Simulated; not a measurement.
# The cost of calculations on Ga32BiAs31

The system is a periodic cell of composition Ga32BiAs31. A run at the HSE06 level (64 atoms, 1×1×1 k mesh) took 35 s, on one NVIDIA GB200 GPU and 8 threads of an Arm Neoverse V2. Every run below took under a minute.

Cell: 64 atoms, edges of 11.358 Å, angles of 90°, 22.90 Å³ per atom. Single points with forces, populations and analysis of states, run with an electronic-structure code. Settings: a 1×1×1 k mesh; no spin polarisation. Hardware for each run: one NVIDIA GB200 GPU and 8 threads of an Arm Neoverse V2.

| Method | Basis | Gap (eV) | Largest force (eV/Å) | Wall time |
| --- | --- | --- | --- | --- |
| r²SCAN | PAW, 500 eV | 0.83 | 0.097 | 4.6 s |
| HSE06 | PAW, 420 eV | 1.29 | 0.133 | 35 s |

No ratio is drawn from the two times, since the runs differ in settings.

The HSE06 run was launched with `dft run in.yaml --threads 8 --pin off --max-ram 118750MiB --runs-dir r --events-out ev --progress --plain --backend cuda --devices 0, --max-vram 170GiB`.

Each time is the wall time of a single run on a shared host, where other jobs can slow it. Other jobs may have used the GPU too. The times of the program are those of a development build of December 2026. Gaps are read on the k mesh, which can miss the band edges. The results hold for the settings shown, and need not be converged.
